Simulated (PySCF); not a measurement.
# How long does PBE0 take for C6H11S?

C6H11S (SMILES C=CCC(C)(C)[S-]) has 18 atoms, and is taken here with a charge of −1 and with spin multiplicity 1. A TDDFT calculation at the PBE0/def2-SVPD level (235 basis functions) finished in 46 s in PySCF, on 1 thread of an Arm Neoverse V1.

Neighbour distances: C–S 1.81 Å, C–C 1.33 to 1.56 Å, C–H 1.08 to 1.09 Å. TDDFT calculations with polarisability, computed with PySCF 2.14.0 (with in-house routines). Settings: def2-SVPD (235 functions); density fitting. Hardware for each run: 1 thread of an Arm Neoverse V1.

| Method | Lowest singlet excitation (eV) | HOMO–LUMO gap (eV) | Wall time | Notes |
| --- | --- | --- | --- | --- |
| PW91 | 3.34 | 3.32 | 22 s | 1 singlet and 5 triplets; Tamm–Dancoff; continuum solvent, methanol |
| PBE0 | 2.93 | 3.78 | 46 s | 6 singlets and 2 triplets; also fields on a grid |

No ratio is drawn from the two times, since the runs differ in settings.

Times are wall-clock times, each measured once on a shared host, where other jobs can slow it. The results hold for the settings shown, and need not be converged.
